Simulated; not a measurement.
# How long does PBE0 take for C2H3ClCuN?

C2H3ClCuN has 8 atoms, and is taken here with a charge of +1 and with spin multiplicity 2. A run at the PBE0-D4/def2-TZVP level (193 basis functions) finished in 25 s, on 4 threads of an Arm Neoverse V2, building on an earlier run. Every run below took under five minutes.

Neighbour distances include: Cu–Cl 2.10 Å, Cu–N 1.85 Å, C–N 1.16 Å, C–C 1.45 Å. Single points, run with an electronic-structure code. Settings: def2-TZVP (193 functions); unrestricted; no search from other starts; started from an earlier run. Hardware for each run: 4 threads of an Arm Neoverse V2.
- PBE-D4: 20 s; energy −2232.73005 hartree
- r²SCAN-D4: 2.2 min; energy −2233.20188 hartree
- PBE0-D4: 25 s; energy −2232.75973 hartree

No ratio to PBE-D4 is drawn for r²SCAN-D4 or PBE0-D4, because of a start from an earlier run.

The PBE0-D4 run was launched with `dft run in.yaml --threads 4 --pin off --events-out ev --progress --plain --max-ram 3916MiB`.

Each time is the wall time of a single run on a host shared with other jobs, which makes it rough. The program was a development build of December 2026, and later builds may differ in speed. The results hold for the settings shown, and need not be converged.
